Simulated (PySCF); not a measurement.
# Timings for C5H24BrNSi7: ωB97X-D and PBE0

C5H24BrNSi7 (SMILES CC(C)(C)[Si]1(C)[SiH2][SiH2][Si](Br)(N([SiH3])[SiH3])[SiH2]1) has 38 atoms, and is taken here as neutral and with spin multiplicity 1. An NMR calculation at the PBE0/pcSseg-1 level (431 basis functions) took 3.5 min in PySCF, on 2 threads of an Intel Xeon Platinum 8488C (Sapphire Rapids).

Neighbour distances include: Si–Br 2.25 Å, Si–Si 2.35 to 2.37 Å, Si–N 1.76 Å, Si–C 1.89 to 1.92 Å. NMR calculations, computed with PySCF 2.14.0 (with in-house routines). Settings: pcSseg-1 (431 functions); density fitting. Hardware for each run: 2 threads of an Intel Xeon Platinum 8488C (Sapphire Rapids).

| Method | Mean C shielding (ppm) | Mean H shielding (ppm) | HOMO–LUMO gap (eV) | Wall time |
| --- | --- | --- | --- | --- |
| PBE0 | 163.9 | 28.74 | 5.56 | 3.5 min |
| ωB97X-D | 164.5 | 28.91 | 8.99 | 5.3 min |

No cost ratio is given, since the runs differ in settings.

Each time is the wall time of a single run on a shared host, where other jobs can slow it. Results belong to these settings; their convergence is not shown here.
